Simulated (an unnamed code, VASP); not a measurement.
# What PBE and r²SCAN cost for Ga7P8

The system is a supercell of composition Ga7P8 with a charge of −1 per cell. A run at the r²SCAN level (15 atoms, 4×4×4 k mesh) finished in 30 min in VASP, with 1 MPI rank on an Intel Xeon.

Starting cell: 15 atoms, edges of 6.394, 7.762 and 7.762 Å, angles of 120°, 90° and 90°, 22.24 Å³ per atom. Relaxation of the atoms, computed with the unnamed code. Further output: populations and fields on a grid. Settings: plane waves to 420 eV with PAW; a 3×3×3 k mesh; spin-polarised; PBE. Result: no gap, net moment 0.30 μB.

Another structure of this composition: 15 atoms, edges of 7.711 Å, angles of 60°, 21.61 Å³ per atom. Single point with forces, stress and populations, run with VASP 6.6.1. Settings: plane waves to 440 eV with PAW (Ga_d, P); a 4×4×4 k mesh; spin-polarised. r²SCAN took 30 min with 1 MPI rank on an Intel Xeon. Result: no gap, largest force 0.566 eV/Å.

The forces show that the atoms are well away from equilibrium. The time of r²SCAN includes a first step with PBE, which took 10 min.

Each step of the r²SCAN run was launched with `mpirun -np 1 vasp_std > vasp.out`.

Times are wall-clock times, each measured once on a shared host, where other jobs can slow it. Results belong to these settings; their convergence is not shown here.
